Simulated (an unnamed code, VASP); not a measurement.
# Timings for Zn2Ga3AlO8: PBEsol and HSE06

The system is a periodic cell of composition Zn2Ga3AlO8. A run at the HSE06 level (56 atoms, 1×1×1 shifted k mesh) finished in 12 min in VASP, with 4 MPI ranks on an Intel Xeon Platinum 8488C (Sapphire Rapids).

Cell: 56 atoms, space group P1, edges of 8.278 Å, angles of 90°, 10.13 Å³ per atom. Single points with forces and stress, run with VASP 6.6.1. Settings: a 1×1×1 shifted k mesh; no spin polarisation; symmetry off.

| Method | Basis | Gap (eV) | Pressure (GPa) | Largest force (eV/Å) | Wall time | Hardware | Notes |
| --- | --- | --- | --- | --- | --- | --- | --- |
| PBEsol | PAW (Al, Ga_d, O, Zn), 700 eV | 3.96 | 0.5 | 0.056 | 8.9 min | 1 MPI rank, Intel Xeon Platinum 8488C (Sapphire Rapids) |  |
| HSE06 | PAW (Al, Ga_d, O, Zn), 520 eV | 5.83 | 0.0 | 0.277 | 12 min | 4 MPI ranks, Intel Xeon Platinum 8488C (Sapphire Rapids) | PRECFOCK = Fast |

No cost ratio is given, since the runs differ in hardware and settings. The time of HSE06 includes a first step with PBE, which took 2.2 min.

The cell is the same as above. Single point with forces, populations and analysis of states, run with the unnamed code. Settings: plane waves to 420 eV with PAW; a 1×1×1 shifted k mesh; no spin polarisation; symmetry off. HSE06 result: gap 5.82 eV, largest force 0.274 eV/Å.

Each step of the HSE06 (VASP) run was launched with `mpirun -np 4 vasp_std > vasp.out`.

Each time is the wall time of a single run on a shared host, where other jobs can slow it. Gaps are read on the k mesh, which can miss the band edges. The 1×1×1 mesh is coarse, and a denser one would cost more. The results hold for the settings shown, and need not be converged.
